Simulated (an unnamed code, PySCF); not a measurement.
The cost of calculations on C3H8Al

C3H8Al (SMILES C=C[CH2][AlH3-]) has 12 atoms, and is taken here with a charge of −1 and with spin multiplicity 1. A run at the CCSD(T)/def2-SVPD level (148 basis functions) needed 20 s in the unnamed code, on 4 threads of an Arm Neoverse N1.

Neighbour distances: Al–C 2.07 Å, C–C 1.35 to 1.47 Å, Al–H 1.64 Å, C–H 1.09 to 1.11 Å. Single points, run with the unnamed code. Each run used 4 threads of an Arm Neoverse N1.

Method   Basis                        Energy (hartree)  Correlation energy (hartree)  Wall time  Notes
MP2      def2-TZVPPD (295 functions)  −360.84039        −0.62487                      8.1 s      8 frozen orbitals
CCSD(T)  def2-SVPD (148 functions)    −360.62152        −0.61452                      20 s       8 frozen orbitals

No ratio is drawn from the two times, since the runs differ in settings.

Another geometry was used too. Neighbour distances: Al–C 2.09 Å, C–C 1.33 to 1.46 Å, Al–H 1.61 to 1.62 Å, C–H 1.08 to 1.10 Å. TDDFT calculation with polarisability, run with PySCF 2.14.0 (with in-house routines). Settings: def2-SVPD (148 functions); density fitting; PBE0 (6 singlets and 2 triplets). Result: lowest singlet excitation 4.92 eV, HOMO–LUMO gap 5.86 eV.

Neighbour distances: Al–C 2.09 Å, C–C 1.33 to 1.46 Å, Al–H 1.61 to 1.62 Å, C–H 1.08 to 1.10 Å. Single point, run with the unnamed code. Settings: def2-SVPD (148 functions); no search from other starts. r²SCAN-D4 took 2.5 s on 4 threads of an Arm Neoverse N1. Result: energy −361.30519 hartree.

The CCSD(T)/def2-SVPD run was launched with:
    dft run input.yaml --threads 4 --pin off --max-ram 7830MiB --events-out events.jsonl --progress --plain --runs-dir runs

Times are wall-clock times, each measured once on a host shared with other jobs, which makes it rough. The times of the unnamed code are those of a development build of December 2026. Unless noted, its times include a search for a lower state from other starts. The results hold for the settings shown, and need not be converged.
